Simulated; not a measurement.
# The cost of calculations on Bi8H10O17

Bi8H10O17 has 35 atoms, and is taken here with a charge of −1 and with spin multiplicity 2. A run at the B2PLYP/def2-SVP level (496 basis functions) finished in 21 s, on one NVIDIA H100 GPU and 2 threads of an AMD EPYC 7R13 (Zen 3), building on an earlier run.

Neighbour distances: Bi–Bi 3.39 to 3.68 Å, Bi–O 2.09 to 2.65 Å, O–H 0.98 to 1.04 Å. Single points, computed with an electronic-structure code. Settings: def2-SVP (496 functions); unrestricted; no search from other starts; density fitting; core potential. Each run used one NVIDIA H100 GPU and 2 threads of an AMD EPYC 7R13 (Zen 3).

| Method | Energy (hartree) | Wall time | Notes |
| --- | --- | --- | --- |
| PBE-D4 | −3000.44556 | 12 s | started from an earlier run |
| PBE0-D4 | −3000.06550 | 23 s |  |
| B2PLYP | −2997.65117 | 21 s | 49 frozen orbitals; started from an earlier run |

No ratio to PBE-D4 is drawn for PBE0-D4 or B2PLYP, because of different settings or a start from an earlier run. The highest filled level lies above zero in at least one run, where the extra charge is then held only by the finite basis.

The B2PLYP run was launched with `dft run in.yaml --threads 2 --pin off --events-out ev --progress --plain --max-ram 32768MiB --backend cuda --devices 0, --max-vram 18GiB`.

Times are wall-clock times, each measured once on a host shared with other jobs, which makes it rough. Other jobs may have used the GPU too. The program was a development build of December 2026, and later builds may differ in speed. Results belong to these settings; their convergence is not shown here.
